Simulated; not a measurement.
# The cost of calculations on Be6

Be6 has 6 atoms, and is taken here as neutral and with spin multiplicity 3, which need not be its ground state. A run at the PBE0/def2-TZVP level (114 basis functions) needed 4.0 s, on 4 threads of an Arm Neoverse V2. Every run below took under ten seconds.

Neighbour distances: Be–Be 1.88 to 2.33 Å. Single points, computed with an electronic-structure code. Settings: def2-TZVP (114 functions); unrestricted; no search from other starts. Each one ran with 4 threads of an Arm Neoverse V2.
- PBE (started from an earlier run): 3.0 s; energy −88.08359 hartree
- r²SCAN (started from an earlier run): 8.0 s; energy −88.20525 hartree
- PBE0: 4.0 s; energy −88.10421 hartree

No ratio to PBE is drawn for r²SCAN or PBE0, because of different settings or a start from an earlier run. ⟨S²⟩ of the unrestricted determinant reaches 2.24, against 2.00 for a pure spin state.

The PBE0 run was launched with `dft run in.yaml --threads 4 --pin off --events-out ev --progress --plain --max-ram 3916MiB`.

Times are wall-clock times, each measured once on a host shared with other jobs, which makes it rough. The program was a development build of December 2026, and later builds may differ in speed. Results belong to these settings; their convergence is not shown here.
